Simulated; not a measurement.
C3H6FNSi at 8 levels of theory: results, times and hardware

C3H6FNSi (SMILES C#CN(C)[SiH2]F) has 12 atoms, and is taken here as neutral and with spin multiplicity 1. A run at the CCSD(T)/def2-TZVPP level (281 basis functions) finished in 4.9 min, on 4 threads of an Arm Neoverse V1. Every run below took under ten minutes.

Neighbour distances include: Si–F 1.60 Å, Si–N 1.72 Å, C–N 1.34 to 1.46 Å, C–C 1.20 Å. Single points, run with an electronic-structure code. Each one ran with 4 threads of an Arm Neoverse V1.

Method     Basis                       Energy (hartree)  Correlation energy (hartree)  HOMO–LUMO gap (eV)  Dipole (D)  Wall time  Notes
PBE-D4     def2-TZVPP (281 functions)  −561.67986        –                             5.02                1.73        3.0 s      also forces
r²SCAN-D4  def2-TZVPP (281 functions)  −561.97427        –                             5.63                1.77        5.5 s      also forces
PBE0-D4    def2-TZVPP (281 functions)  −561.72207        –                             7.08                –           3.5 s
ωB97M-V    def2-TZVPP (281 functions)  −562.02668        –                             10.95               1.74        13 s       also forces
ωB97X-V    def2-TZVPP (281 functions)  −562.01126        –                             11.37               –           9.5 s
B2PLYP     def2-TZVPP (281 functions)  −561.82699        –                             –                   –           7.0 s      10 frozen orbitals
MP2        def2-QZVPP (535 functions)  −561.20746        −1.12807                      –                   –           33 s       10 frozen orbitals
CCSD(T)    def2-TZVPP (281 functions)  −561.18551        −1.12816                      –                   –           4.9 min    10 frozen orbitals

At the same numerical settings on the same kind of machine, r²SCAN-D4/def2-TZVPP took about 1.9 times as long as PBE-D4/def2-TZVPP, and ωB97M-V/def2-TZVPP about 4.4 times. No ratio to PBE-D4/def2-TZVPP is drawn for the other higher levels, since the runs differ in settings.

The CCSD(T)/def2-TZVPP run was launched with:
    dft run in.yaml --threads 4 --pin off --events-out ev --progress --plain --max-ram 10444MiB

Each time is the wall time of a single run on a host shared with other jobs, which makes it rough. The times of the program are those of a development build of December 2026. Unless noted, its times include a search for a lower state from other starts. The results hold for the settings shown, and need not be converged.
